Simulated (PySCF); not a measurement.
# C2H2BrN3: results and run times by method

C2H2BrN3 (SMILES Brc1cn[nH]n1) has 8 atoms, and is taken here as neutral and with spin multiplicity 1. A TDDFT calculation at the PBE0/def2-SVPD level (157 basis functions) took 14 s in PySCF, on 1 thread of an Arm Neoverse V2.

Neighbour distances include: C–Br 1.86 Å, N–N 1.31 Å, C–N 1.32 Å, C–C 1.41 Å. TDDFT calculation with polarisability, run with PySCF 2.14.0 (with in-house routines). Settings: def2-SVPD (157 functions); density fitting. PBE0 (6 singlets and 2 triplets) took 14 s on 1 thread of an Arm Neoverse V2. Result: lowest singlet excitation 6.01 eV, HOMO–LUMO gap 7.03 eV.

Another geometry was used too. Neighbour distances include: C–Br 1.86 Å, N–N 1.31 Å, C–N 1.32 to 1.33 Å, C–C 1.41 Å. TDDFT calculation with polarisability, computed with PySCF 2.14.0 (with in-house routines). Settings: def2-SVPD (157 functions); density fitting; continuum solvent, benzene. ωB97X-D (6 singlets) took 17 s on 1 thread of an Arm Neoverse V2. Result: lowest singlet excitation 6.22 eV, HOMO–LUMO gap 10.63 eV.

Each time is the wall time of a single run on a shared host, where other jobs can slow it. The results hold for the settings shown, and need not be converged.
